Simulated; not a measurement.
# How long does CCSD(T) take for C2H6GeSi?

C2H6GeSi (SMILES [GeH3][C]1=C[SiH2]1) has 10 atoms, and is taken here as neutral and with spin multiplicity 1. A run at the CCSD(T)/def2-TZVPP level (236 basis functions) took 96 s, on 4 threads of an Arm Neoverse V2. Every run below took under five minutes.

Neighbour distances include: Ge–C 1.93 Å, Si–C 1.80 to 1.82 Å, C–C 1.33 Å, Ge–H 1.54 Å. Single points, computed with an electronic-structure code. Hardware for each run: 4 threads of an Arm Neoverse V2.

| Method | Basis | Energy (hartree) | Correlation energy (hartree) | HOMO–LUMO gap (eV) | Dipole (D) | Wall time | Notes |
| --- | --- | --- | --- | --- | --- | --- | --- |
| LDA | def2-TZVPP (236 functions) | −2441.19319 | – | 4.30 | – | 0.95 s |  |
| BLYP-D4 | def2-TZVPP (236 functions) | −2446.29825 | – | 4.41 | – | 1.5 s |  |
| B97M-V | def2-TZVPP (236 functions) | −2445.82001 | – | 4.90 | – | 7.0 s |  |
| r²SCAN-D4 | def2-TZVPP (236 functions) | −2446.18947 | – | 4.78 | 0.32 | 3.9 s | also forces |
| BHLYP-D4 | def2-TZVPP (236 functions) | −2446.21071 | – | 8.62 | – | 2.7 s |  |
| HSE06-D4 | def2-TZVPP (236 functions) | −2445.78331 | – | 5.71 | – | 2.6 s |  |
| PBE0-D4 | def2-TZVPP (236 functions) | −2445.79488 | – | 6.49 | – | 2.4 s |  |
| PBE-QIDH | def2-TZVPP (236 functions) | −2445.36252 | – | – | – | 4.5 s | 16 frozen orbitals |
| MP2 | def2-QZVPP (453 functions) | −2444.52912 | −0.98679 | – | – | 17 s | 16 frozen orbitals |
| RPA@PBE | def2-TZVPP (236 functions) | −2444.59455 | −1.17030 | – | – | 3.6 s | 16 frozen orbitals |
| CCSD(T) | def2-TZVPP (236 functions) | −2444.25221 | −0.76429 | – | – | 96 s | 16 frozen orbitals |

With matching settings and hardware, PBE-QIDH/def2-TZVPP took about 3.0 times as long as BLYP-D4/def2-TZVPP, RPA@PBE/def2-TZVPP about 2.4 times and CCSD(T)/def2-TZVPP about 64 times. No ratio to BLYP-D4/def2-TZVPP is drawn for r²SCAN-D4/def2-TZVPP or MP2/def2-QZVPP, since the runs differ in settings.

The CCSD(T)/def2-TZVPP run was launched with `dft run in.yaml --threads 4 --pin off --events-out ev --progress --plain --max-ram 10444MiB`.

Each time is the wall time of a single run on a host shared with other jobs, which makes it rough. The times of the program are those of a development build of December 2026. Unless noted, its times include a search for a lower state from other starts. The results hold for the settings shown, and need not be converged.
